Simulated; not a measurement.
# C2H3LiMg at 2 levels of theory: results, times and hardware

C2H3LiMg has 7 atoms, and is taken here as neutral and with spin multiplicity 1. A run at the r²SCAN-D4/def2-SVP level (70 basis functions) took 4.5 s, on 1 thread of an AMD EPYC (Zen 3). Every run below took under ten seconds.

Neighbour distances include: Mg–C 2.09 Å, Li–Mg 2.69 Å, C–C 1.21 Å, Li–C 2.27 Å. Single points, run with an electronic-structure code. Hardware for each run: 1 thread of an AMD EPYC (Zen 3).
- r²SCAN-D4 (def2-SVP, 70 functions; no search from other starts): 4.5 s; energy −285.28696 hartree
- HF (STO-3G, 27 functions): 0.56 s; energy −280.93655 hartree

No ratio is drawn from the two times, since the runs differ in settings.

The r²SCAN-D4/def2-SVP run was launched with `dft run input.yaml --threads 1 --pin off --max-ram 2610MiB --events-out events.jsonl --progress --plain --runs-dir runs`.

Each time is the wall time of a single run on a host shared with other jobs, which makes it rough. The program was a development build of December 2026, and later builds may differ in speed. Unless noted, its times include a search for a lower state from other starts. Results belong to these settings; their convergence is not shown here.
